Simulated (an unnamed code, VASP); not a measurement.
# The cost of calculations on TiFe2Si

The system is a crystal of composition TiFe2Si. A relaxation of cell and atoms at the r²SCAN level (4 atoms, 12×12×12 k mesh) needed 13 min in VASP, with 1 MPI rank on an Intel Xeon Platinum 8559C (Emerald Rapids).

Starting cell: 4 atoms, space group Fm-3m, edges of 4.023 Å, angles of 60°, 11.51 Å³ per atom. Relaxation of cell and atoms, run with VASP 6.6.1. Settings: plane waves to 660 eV with PAW (Fe, Si, Ti_sv); a 12×12×12 k mesh; no spin polarisation. r²SCAN took 13 min with 1 MPI rank on an Intel Xeon Platinum 8559C (Emerald Rapids). Result: relaxed volume 11.27 Å³/atom, gap 0.76 eV.

The time of r²SCAN includes a first relaxation with PBE, which took 72 s.

Starting cell: 4 atoms, space group Fm-3m, edges of 3.993 Å, angles of 60°, 11.25 Å³ per atom. Relaxation of cell and atoms, computed with the unnamed code. Settings: plane waves to 420 eV with PAW; a 6×6×6 k mesh; no spin polarisation. PBE result: relaxed volume 11.51 Å³/atom, gap 0.37 eV.

Each step of the r²SCAN run was launched with `mpirun -np 1 vasp_std > vasp.out`.

Each time is the wall time of a single run on a shared host, where other jobs can slow it. The unnamed code was a development build of December 2026. Gaps are read on the k mesh, which can miss the band edges. Results belong to these settings; their convergence is not shown here.
